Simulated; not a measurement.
# The cost of calculations on Na3AlAs2

The system is a crystal of composition Na3AlAs2. A relaxation of cell and atoms at the r²SCAN+rVV10 level (6 atoms, 6×6×4 k mesh) needed 59 s, on 2 threads of an Arm Neoverse V2. Every run below took under five minutes.

Starting cell: 6 atoms, space group P4/mmm, edges of 4.158, 4.158 and 8.990 Å, angles of 90°, 25.90 Å³ per atom. Relaxation of cell and atoms, run with an electronic-structure code. Settings: plane waves to 500 eV with PAW; a 6×6×4 k mesh; no spin polarisation. r²SCAN+rVV10 took 59 s on 2 threads of an Arm Neoverse V2. Result: relaxed volume 25.91 Å³/atom, no gap.

Starting cell: 6 atoms, space group P1, edges of 4.248, 4.161 and 9.066 Å, angles of 90°, 89.8° and 90.7°, 26.70 Å³ per atom. Relaxation of cell and atoms, run with an electronic-structure code. Settings: plane waves to 420 eV with PAW; a 4×4×2 k mesh; no spin polarisation. PBEsol took 68 s on 2 threads of an Arm Neoverse V2. Result: relaxed volume 27.89 Å³/atom, no gap.

The r²SCAN+rVV10 run was launched with `dft run input.yaml --threads 2 --pin off --max-ram 2211MiB --backend cpu --events-out ev --progress --plain --runs-dir out`.

Times are wall-clock times, each measured once on a host shared with other jobs, which makes it rough. The program was a development build of December 2026, and later builds may differ in speed. Results belong to these settings; their convergence is not shown here.
